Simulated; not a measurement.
# The cost of calculations on HgS

The system is a crystal of composition HgS. A run at the r²SCAN level (8 atoms, 6×6×6 k mesh) finished in 49 s, on 4 threads of an Arm Neoverse V1, building on an earlier run.

Cell: 8 atoms, space group I-4, edges of 7.034 Å, angles of 104°, 104° and 121°, 32.45 Å³ per atom. Single points, computed with an electronic-structure code. Settings: no spin polarisation. Hardware for each run: 4 threads of an Arm Neoverse V1.
- PBE (plane waves to 420 eV with PAW; 4×4×4 mesh; also forces and stress): 4.8 s; gap 1.40 eV, pressure 0.0 GPa, largest force 0.011 eV/Å
- r²SCAN (plane waves to 500 eV with PAW; 6×6×6 mesh; started from an earlier run; also analysis of states): 49 s; gap 1.74 eV

No ratio is drawn from the two times, since the runs differ in settings.

The r²SCAN run was launched with `dft run input.yaml --threads 4 --pin off --max-ram 8192MiB --backend cpu --events-out ev --progress --plain --runs-dir out`.

Each time is the wall time of a single run on a shared host, where other jobs can slow it. The times of the program are those of a development build of December 2026. Gaps are read on the k mesh, which can miss the band edges. Results belong to these settings; their convergence is not shown here.
